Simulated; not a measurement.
# What PBEsol and r²SCAN cost for Mg2NF

The system is a crystal of composition Mg2NF. A relaxation of cell and atoms at the r²SCAN+rVV10 level (4 atoms, 6×6×6 k mesh) finished in 24 s, on 2 threads of an AMD EPYC 7R13 (Zen 3).

Starting cell: 4 atoms, space group P-4m2, edges of 3.577, 3.577 and 3.979 Å, angles of 90°, 12.73 Å³ per atom. Relaxation of cell and atoms, run with an electronic-structure code. Settings: plane waves to 500 eV with PAW; a 6×6×6 k mesh; no spin polarisation. r²SCAN+rVV10 took 24 s on 2 threads of an AMD EPYC 7R13 (Zen 3). Result: relaxed volume 12.50 Å³/atom, gap 1.71 eV.

Starting cell: 16 atoms, space group P1, edges of 7.186, 7.263 and 3.992 Å, angles of 90.4°, 91.5° and 90°, 13.02 Å³ per atom. Relaxation of cell and atoms, computed with an electronic-structure code. Further output: fields on a grid. Settings: plane waves to 420 eV with PAW; a 4×4×4 k mesh; no spin polarisation. PBEsol took 1.7 min on one NVIDIA H100 GPU and 2 threads of an AMD EPYC 7R13 (Zen 3). Result: relaxed volume 12.76 Å³/atom, gap 1.12 eV.

The r²SCAN+rVV10 run was launched with `dft run input.yaml --threads 2 --pin off --max-ram 29491MiB --backend cpu --events-out ev --progress --plain --runs-dir out`.

Times are wall-clock times, each measured once on a host shared with other jobs, which makes it rough. Other jobs may have used the GPU too. The times of the program are those of a development build of December 2026. Gaps are read on the k mesh, which can miss the band edges. Results belong to these settings; their convergence is not shown here.
